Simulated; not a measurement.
# How long does B3LYP take for CH3Cl3MoO2?

CH3Cl3MoO2 (SMILES C[O][Mo](=[O])([Cl])([Cl])[Cl]) has 10 atoms, and is taken here as neutral and with spin multiplicity 3, which need not be its ground state. A run at the B3LYP-D3(BJ)/def2-TZVP level (262 basis functions) finished in 54 s, on 2 threads of an AMD EPYC 7R13 (Zen 3).

Neighbour distances: Mo–Cl 2.29 to 2.30 Å, Mo–O 1.64 to 1.83 Å, C–O 1.40 Å, C–H 1.09 to 1.10 Å. Single point with forces, run with an electronic-structure code. Settings: def2-TZVP (262 functions); unrestricted; core potential. B3LYP-D3(BJ) took 54 s on 2 threads of an AMD EPYC 7R13 (Zen 3). Result: energy −1639.50572 hartree, dipole 3.40 D.

Another geometry was used too. Neighbour distances: Mo–Cl 2.14 to 2.33 Å, Mo–O 1.44 to 1.52 Å, C–H 0.76 to 1.14 Å. No bond of normal length joins CH3 and MoO2Cl3, which come within 1.85 Å. The geometry need not be a minimum. Single point with forces, run with an electronic-structure code. Settings: def2-mTZVPP (196 functions); restricted open-shell; density fitting; core potential. revPBE0 took 68 s on 2 threads of an AMD EPYC 7R13 (Zen 3). Result: energy −1638.57495 hartree, dipole 0.71 D.

The B3LYP-D3(BJ)/def2-TZVP run was launched with `dft run in.yaml --threads 2 --pin off --events-out ev --progress --plain --max-ram 31744MiB --backend cpu`.

Each time is the wall time of a single run on a shared host, where other jobs can slow it. The program was a development build of December 2026, and later builds may differ in speed. Unless noted, its times include a search for a lower state from other starts. The results hold for the settings shown, and need not be converged.
